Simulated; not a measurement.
# What PBE and B2PLYP cost for Nb4B4

Nb4B4 has 8 atoms, and is taken here as neutral and with spin multiplicity 1. A run at the B2PLYP/def2-TZVP level (284 basis functions) took 27 s, on 4 threads of an AMD EPYC 9R45 (Zen 5), building on an earlier run.

Neighbour distances: Nb–Nb 2.17 to 3.76 Å, Nb–B 2.17 to 2.24 Å, B–B 1.60 to 1.71 Å. Single points, computed with an electronic-structure code. Settings: def2-TZVP (284 functions); no search from other starts; core potential; started from an earlier run. Each run used 4 threads of an AMD EPYC 9R45 (Zen 5).

| Method | Energy (hartree) | HOMO–LUMO gap (eV) | Dipole (D) | Wall time | Notes |
| --- | --- | --- | --- | --- | --- |
| PBE-D4 | −327.10256 | 0.11 | 3.60 | 3.6 s | also forces |
| r²SCAN-D4 | −327.15008 | 0.18 | – | 6.5 s |  |
| BHLYP-D4 | −326.50063 | 2.65 | – | 42 s |  |
| PBE0-D4 | −326.88846 | 1.14 | – | 13 s |  |
| B2PLYP | −326.64902 | – | – | 27 s | 4 frozen orbitals |

No ratio to PBE-D4 is drawn for the higher levels, since the runs differ in settings.

The B2PLYP run was launched with `dft run in.yaml --threads 4 --pin off --events-out ev --progress --plain --max-ram 4787MiB`.

Each time is the wall time of a single run on a host shared with other jobs, which makes it rough. The times of the program are those of a development build of December 2026. The results hold for the settings shown, and need not be converged.
